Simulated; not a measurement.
AlB2NH4: results and run times by method

AlB2NH4 has 8 atoms, and is taken here as neutral and with spin multiplicity 1. A run at the CCSD(T)/def2-TZVPP level (191 basis functions) needed 38 s, on 2 threads of an Arm Neoverse V2. Every run below took under a minute.

Neighbour distances include: Al–N 2.27 Å, Al–B 2.03 to 2.07 Å, B–N 1.44 Å, B–B 1.50 Å. Single points, computed with an electronic-structure code. Settings: def2-TZVPP (191 functions). Hardware for each run: 2 threads of an Arm Neoverse V2.

Method     Energy (hartree)  Correlation energy (hartree)  HOMO–LUMO gap (eV)  Wall time  Notes
PBE-D4     −349.00618        –                             –                   2.0 s
r²SCAN-D4  −349.19539        –                             –                   4.8 s
B3LYP-D4   −349.32611        –                             –                   2.8 s
PBE0-D4    −349.03905        –                             4.45                3.4 s
ωB97M-V    −349.21674        –                             –                   9.0 s
CCSD(T)    −348.59691        −0.55686                      –                   38 s       8 frozen orbitals

With matching settings and hardware, r²SCAN-D4 took about 2.4 times as long as PBE-D4, ωB97M-V about 4.5 times and CCSD(T) about 19 times.

The CCSD(T) run was launched with:
    dft run in.yaml --threads 2 --pin off --events-out ev --progress --plain --max-ram 4352MiB

Times are wall-clock times, each measured once on a host shared with other jobs, which makes it rough. The program was a development build of December 2026, and later builds may differ in speed. Unless noted, its times include a search for a lower state from other starts. The results hold for the settings shown, and need not be converged.
